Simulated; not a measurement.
What LDA and CCSD(T) cost for GaSiH3O

GaSiH3O (SMILES [O]1[SiH2][GaH]1) has 6 atoms, and is taken here as neutral and with spin multiplicity 1. A run at the CCSD(T)/def2-TZVPP level (163 basis functions) took 20 s, on 2 threads of an Intel Xeon at 2.6 GHz.

Neighbour distances include: Ga–Si 2.27 Å, Ga–O 1.91 Å, Si–O 1.64 Å, Ga–H 1.55 Å. Single points, computed with an electronic-structure code. Hardware for each run: 2 threads of an Intel Xeon at 2.6 GHz.

Method     Basis                       Energy (hartree)  Correlation energy (hartree)  HOMO–LUMO gap (eV)  Dipole (D)  Wall time  Notes
LDA        def2-TZVPP (163 functions)  −2286.68510       –                             2.94                –           0.90 s
BLYP-D4    def2-TZVPP (163 functions)  −2291.49125       –                             2.99                –           1.4 s
B97M-V     def2-TZVPP (163 functions)  −2290.95914       –                             3.30                –           6.0 s
r²SCAN-D4  def2-TZVPP (163 functions)  −2291.35182       –                             3.44                1.61        3.0 s      also forces
HSE06-D4   def2-TZVPP (163 functions)  −2290.95679       –                             4.06                –           2.3 s
PBE0-D4    def2-TZVPP (163 functions)  −2290.96743       –                             4.82                –           2.0 s
ωB97X-V    def2-TZVPP (163 functions)  −2291.16991       –                             8.91                –           6.0 s
B2PLYP     def2-TZVPP (163 functions)  −2290.88934       –                             –                   –           3.6 s      15 frozen orbitals
MP2        def2-QZVPP (306 functions)  −2289.74797       −0.86041                      –                   –           12 s       15 frozen orbitals
RPA@PBE    def2-TZVPP (163 functions)  −2289.71461       −0.94465                      –                   –           3.4 s      15 frozen orbitals
CCSD(T)    def2-TZVPP (163 functions)  −2289.45774       −0.62371                      –                   –           20 s       15 frozen orbitals

With matching settings and hardware, B2PLYP/def2-TZVPP took about 2.5 times as long as BLYP-D4/def2-TZVPP, RPA@PBE/def2-TZVPP about 2.4 times and CCSD(T)/def2-TZVPP about 13 times. No ratio to BLYP-D4/def2-TZVPP is drawn for r²SCAN-D4/def2-TZVPP or MP2/def2-QZVPP, since the runs differ in settings.

The CCSD(T)/def2-TZVPP run was launched with:
    dft run in.yaml --threads 2 --pin off --events-out ev --progress --plain --max-ram 4352MiB

Each time is the wall time of a single run on a host shared with other jobs, which makes it rough. The program was a development build of December 2026, and later builds may differ in speed. Unless noted, its times include a search for a lower state from other starts. Results belong to these settings; their convergence is not shown here.
